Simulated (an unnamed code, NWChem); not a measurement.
# What PBE0 cost for HfH2S2F2

HfH2S2F2 (SMILES [F][Hf]([F])([SH])[SH]) has 7 atoms, and is taken here as neutral and with spin multiplicity 1. A run at the PBE0/def2-SVPD level (151 basis functions) finished in 44 s in NWChem, on 1 thread of an AMD EPYC 9R45 (Zen 5).

Neighbour distances: Hf–S 2.44 Å, Hf–F 1.89 Å, S–H 1.35 Å. Single point with forces, run with NWChem 7.3.0. Settings: def2-SVPD (151 functions); core potential. PBE0 took 44 s on 1 thread of an AMD EPYC 9R45 (Zen 5). Result: energy −1044.69558 hartree, dipole 0.82 D.

Another geometry was used too. Neighbour distances: Hf–S 2.45 Å, Hf–F 1.91 Å, S–H 1.36 Å. Single point with forces, computed with the unnamed code. Settings: def2-TZVP (188 functions); core potential; PBE-D4. Result: energy −1045.18378 hartree, dipole 1.03 D.

The PBE0/def2-SVPD run was launched with `nwchem f2h2hfs2.nw > f2h2hfs2.out`.

Each time is the wall time of a single run on a host shared with other jobs, which makes it rough. The results hold for the settings shown, and need not be converged.
